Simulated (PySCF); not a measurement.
# The cost of calculations on YbH2OF3

YbH2OF3 has 7 atoms, and is taken here with a charge of −1 and with spin multiplicity 1. A run at the B3LYP level (97 basis functions) needed 5.4 s in PySCF, on 2 threads of an Arm Neoverse V1, building on an earlier run. Every run below took under ten seconds.

Neighbour distances: Yb–F 2.15 to 2.27 Å, Yb–O 2.60 Å, Yb–H 2.41 Å, O–H 0.96 to 1.02 Å. Single points with forces, computed with PySCF 2.14.0. Settings: Yb lcecp-0-SVP with ECP60, F def2-SVP, O def2-SVP, H def2-SVP (97 functions); density fitting; 14 f electrons in the core, outside the multiplicity; started from an earlier run. Each run used 2 threads of an Arm Neoverse V1.
- r²SCAN: 8.5 s; energy −408.77379 hartree, HOMO–LUMO gap 5.35 eV
- B3LYP: 5.4 s; energy −408.94044 hartree, HOMO–LUMO gap 6.36 eV

No ratio is drawn from the two times, because of a start from an earlier run.

The B3LYP run was launched with `OMP_NUM_THREADS=2 python run.py`.

Each time is the wall time of a single run on a shared host, where other jobs can slow it. Results belong to these settings; their convergence is not shown here.
